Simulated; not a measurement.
# How long does PBE0 take for SnGeSiH6?

SnGeSiH6 (SMILES [SiH3][Sn][GeH3]) has 9 atoms, and is taken here as neutral and with spin multiplicity 3, which need not be its ground state. A run at the PBE0/def2-TZVPD level (207 basis functions) needed 19 s, on 2 threads of an AMD EPYC 7R43 (Zen 3). Every run below took under a minute.

Neighbour distances: Sn–Ge 2.63 Å, Sn–Si 2.60 Å, Ge–H 1.51 to 1.52 Å, Si–H 1.46 to 1.47 Å. Single points, run with an electronic-structure code. Settings: unrestricted. Each run used 2 threads of an AMD EPYC 7R43 (Zen 3).

| Method | Basis | Energy (hartree) | Wall time | Notes |
| --- | --- | --- | --- | --- |
| r²SCAN-D4 | def2-SVP (106 functions) | −2584.04206 | 4.5 s | no search from other starts; core potential |
| HF | STO-3G (60 functions) | −8304.15528 | 1.4 s |  |

No cost ratio is given, since the runs differ in settings.

Another geometry was used too. Neighbour distances: Sn–Ge 2.68 Å, Sn–Si 2.66 Å, Ge–H 1.54 to 1.55 Å, Si–H 1.50 Å. Single point, computed with an electronic-structure code. Settings: def2-TZVPD (207 functions); unrestricted; core potential. PBE0 took 19 s on 2 threads of an AMD EPYC 7R43 (Zen 3). Result: energy −2583.97060 hartree.

The PBE0/def2-TZVPD run was launched with `dft run input.yaml --threads 2 --pin off --max-ram 4350MiB --events-out events.jsonl --progress --plain --runs-dir runs`.

Times are wall-clock times, each measured once on a shared host, where other jobs can slow it. The times of the program are those of a development build of December 2026. Unless noted, its times include a search for a lower state from other starts. The results hold for the settings shown, and need not be converged.
